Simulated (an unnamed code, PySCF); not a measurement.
# What HF cost for CH3FMgS

CH3FMgS (SMILES C[S][Mg][F]) has 7 atoms, and is taken here as neutral and with spin multiplicity 1.

Neighbour distances: Mg–S 2.28 Å, C–S 1.83 Å, Mg–F 1.75 Å, C–H 1.09 Å. Single points, run with PySCF 2.14.0. Hardware for each run: 1 thread of an Intel Xeon at 2.5 GHz (Skylake/Cascade Lake).

| Method | Basis | Energy (hartree) | Correlation energy (hartree) | HOMO–LUMO gap (eV) | Dipole (D) | Wall time | Notes |
| --- | --- | --- | --- | --- | --- | --- | --- |
| HF | cc-pVDZ (79 functions) | −736.30401 | – | 10.36 | 1.64 | 19 s | also forces |
| B3LYP | 6-31G* (70 functions) | −738.12226 | – | 4.75 | 1.56 | 50 s | also forces |
| PBE0 | def2-SVP (79 functions) | −737.43191 | – | 5.32 | 1.79 | 54 s | also forces |
| B2PLYP | 6-31G (50 functions) | −737.58712 | – | – | – | 20 s | 8 frozen orbitals |
| MP2 | 6-31G* (70 functions) | −736.71977 | −0.45847 | – | – | 30 s | 8 frozen orbitals; also forces |

On like hardware and at like settings, MP2/6-31G* took about 0.59 times as long as B3LYP/6-31G*. A ratio under one can come from fewer iterations or a quieter host. No ratio to B3LYP/6-31G* is drawn for B2PLYP/6-31G, since the runs differ in settings.

Another geometry was used too. Neighbour distances: Mg–S 2.31 Å, C–S 1.85 Å, Mg–F 1.77 Å, C–H 1.11 Å. Single points, computed with the unnamed code. Each run used 1 thread of an Intel Xeon at 2.5 GHz (Skylake/Cascade Lake).

| Method | Basis | Energy (hartree) | Correlation energy (hartree) | HOMO–LUMO gap (eV) | Dipole (D) | Notes |
| --- | --- | --- | --- | --- | --- | --- |
| PBE0 | def2-TZVPD (185 functions) | −737.80976 | – | 5.22 | 1.72 | also forces |
| CCSD(T) | def2-TZVP (149 functions) | −737.21876 | −0.85330 | – | – | 8 frozen orbitals |

The CCSD(T)/def2-TZVP run was launched with `dft run input.yaml --threads 1 --pin off --max-ram 2610MiB --events-out events.jsonl --progress --plain --runs-dir runs`.

Times are wall-clock times, each measured once on a host shared with other jobs, which makes it rough. The unnamed code was a development build of December 2026. The results hold for the settings shown, and need not be converged.
